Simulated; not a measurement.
# Timings for CH5FGeSn: HF and r²SCAN

CH5FGeSn has 9 atoms, and is taken here as neutral and with spin multiplicity 1. A run at the r²SCAN-D4/def2-SVP level (111 basis functions) needed 2.4 s, on 2 threads of an Arm Neoverse V1. Every run below took under ten seconds.

Neighbour distances: Ge–F 1.94 Å, Ge–C 2.02 Å, Sn–H 1.81 to 1.90 Å, C–H 1.09 Å. No bond of normal length joins CH3FGe and SnH2, which come within 2.52 Å. Single points, computed with an electronic-structure code. Each one ran with 2 threads of an Arm Neoverse V1.

| Method | Basis | Energy (hartree) | Wall time | Notes |
| --- | --- | --- | --- | --- |
| r²SCAN-D4 | def2-SVP (111 functions) | −2431.88660 | 2.4 s | no search from other starts; core potential |
| HF | STO-3G (60 functions) | −8153.29850 | 0.62 s |  |

No cost ratio is given, since the runs differ in settings.

The r²SCAN-D4/def2-SVP run was launched with `dft run input.yaml --threads 2 --pin off --max-ram 4350MiB --events-out events.jsonl --progress --plain --runs-dir runs`.

Times are wall-clock times, each measured once on a host shared with other jobs, which makes it rough. The times of the program are those of a development build of December 2026. Unless noted, its times include a search for a lower state from other starts. The results hold for the settings shown, and need not be converged.
